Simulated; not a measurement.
# CuSe6 at 3 levels of theory: results, times and hardware

CuSe6 has 7 atoms, and is taken here with a charge of +1 and with spin multiplicity 3, which need not be its ground state. A run at the PBE0-D4/def2-SVP level (223 basis functions) needed 33 s, on 4 threads of an Arm Neoverse V2.

Neighbour distances: Se–Se 2.32 to 2.44 Å, Cu–Se 2.26 to 2.46 Å. Single points, run with an electronic-structure code. Settings: def2-SVP (223 functions); unrestricted; no search from other starts. Hardware for each run: 4 threads of an Arm Neoverse V2.
- PBE-D4 (started from an earlier run): 12 s; energy −16045.37928 hartree
- LC-ωPBE (started from an earlier run): 44 s; energy −16045.47191 hartree
- PBE0-D4: 33 s; energy −16045.79896 hartree

No ratio to PBE-D4 is drawn for LC-ωPBE or PBE0-D4, because of different settings or a start from an earlier run.

The PBE0-D4 run was launched with `dft run in.yaml --threads 4 --pin off --events-out ev --progress --plain --max-ram 6963MiB`.

Times are wall-clock times, each measured once on a shared host, where other jobs can slow it. The times of the program are those of a development build of December 2026. Results belong to these settings; their convergence is not shown here.
